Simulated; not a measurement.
# MgSi53 at 3 levels of theory: results, times and hardware

The system is a supercell of composition MgSi53 with a charge of −1 per cell. A run at the HSE06 level (54 atoms, 1×1×1 shifted k mesh) finished in 2.6 min, on 8 threads of an Intel Xeon Platinum 8559C (Emerald Rapids), building on an earlier run.

Cell: 54 atoms, edges of 11.603 Å, angles of 60°, 20.46 Å³ per atom. Single points with forces, computed with an electronic-structure code. Settings: spin-polarised; total moment held. Hardware for each run: 8 threads of an Intel Xeon Platinum 8559C (Emerald Rapids).

| Method | Basis | k mesh | Gap (eV) | Largest force (eV/Å) | Net moment (μB) | Wall time | Notes |
| --- | --- | --- | --- | --- | --- | --- | --- |
| PBE | PAW (an earlier set), 420 eV | 2×2×2 shifted | none | 0.080 | 1.00 | 30 s | started from an earlier run; also populations, field gradients and analysis of states |
| r²SCAN | PAW (an earlier set), 500 eV | 2×2×2 shifted | none | 0.085 | 1.00 | 69 s |  |
| HSE06 | PAW (an earlier set), 420 eV | 1×1×1 shifted | – | 0.443 | – | 2.6 min | started from an earlier run; also populations, field gradients and analysis of states |

No ratio to PBE is drawn for r²SCAN or HSE06, since the runs differ in settings. At one k point in this cell, the results of HSE06 may be off.

The HSE06 run was launched with `dft run input.yaml --threads 8 --pin off --max-ram 18841MiB --backend cpu --events-out ev --progress --plain --runs-dir out`.

Each time is the wall time of a single run on a host shared with other jobs, which makes it rough. The times of the program are those of a development build of December 2026. With spin, its times can include a search for a lower state. Results belong to these settings; their convergence is not shown here.
